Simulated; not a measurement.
# AlPH6O3 at 2 levels of theory: results, times and hardware

AlPH6O3 (SMILES [OH][AlH2-][PH+](O)O) has 11 atoms, and is taken here as neutral and with spin multiplicity 1. A run at the r²SCAN-D4/def2-SVP level (108 basis functions) needed 1.0 s, on 2 threads of an Intel Xeon 6975P-C (Granite Rapids).

Neighbour distances include: Al–P 2.46 Å, P–O 1.60 Å, Al–O 1.64 Å, P–H 1.39 Å. Single points, computed with an electronic-structure code. Each one ran with 2 threads of an Intel Xeon 6975P-C (Granite Rapids).
- r²SCAN-D4 (def2-SVP, 108 functions; no search from other starts): 1.0 s; energy −812.59461 hartree, HOMO–LUMO gap 5.15 eV
- HF (STO-3G, 39 functions): 0.12 s; energy −800.89250 hartree

No ratio is drawn from the two times, since the runs differ in settings.

The r²SCAN-D4/def2-SVP run was launched with `dft run input.yaml --threads 2 --pin off --max-ram 5220MiB --events-out events.jsonl --progress --plain --runs-dir runs`.

Times are wall-clock times, each measured once on a host shared with other jobs, which makes it rough. The program was a development build of December 2026, and later builds may differ in speed. Unless noted, its times include a search for a lower state from other starts. The results hold for the settings shown, and need not be converged.
